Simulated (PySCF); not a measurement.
# C4H4EuN4: results and run times by method

C4H4EuN4 has 13 atoms, and is taken here with a charge of +3 and with spin multiplicity 1. A run at the TPSSh level (165 basis functions) needed 15 s in PySCF, on 4 threads of an Arm Neoverse V1, building on an earlier run. Every run below took under a minute.

Neighbour distances: Eu–N 2.40 Å, C–N 1.16 Å, C–H 1.10 Å. Single points with forces, run with PySCF 2.14.0. Settings: Eu lcecp-1-SVP with ECP52, N def2-SVP, C def2-SVP, H def2-SVP (165 functions); density fitting; 6 f electrons in the core, outside the multiplicity; started from an earlier run. Each one ran with 4 threads of an Arm Neoverse V1.

| Method | Energy (hartree) | HOMO–LUMO gap (eV) | Wall time |
| --- | --- | --- | --- |
| revPBE | −407.77626 | 6.06 | 9.1 s |
| HF | −405.29506 | 15.51 | 5.3 s |
| TPSSh | −407.85133 | 7.18 | 15 s |
| ωB97X | −407.73054 | 13.07 | 14 s |

No ratio to revPBE is drawn for TPSSh or ωB97X, because of a start from an earlier run.

The TPSSh run was launched with `OMP_NUM_THREADS=4 python run.py`.

Each time is the wall time of a single run on a shared host, where other jobs can slow it. Results belong to these settings; their convergence is not shown here.
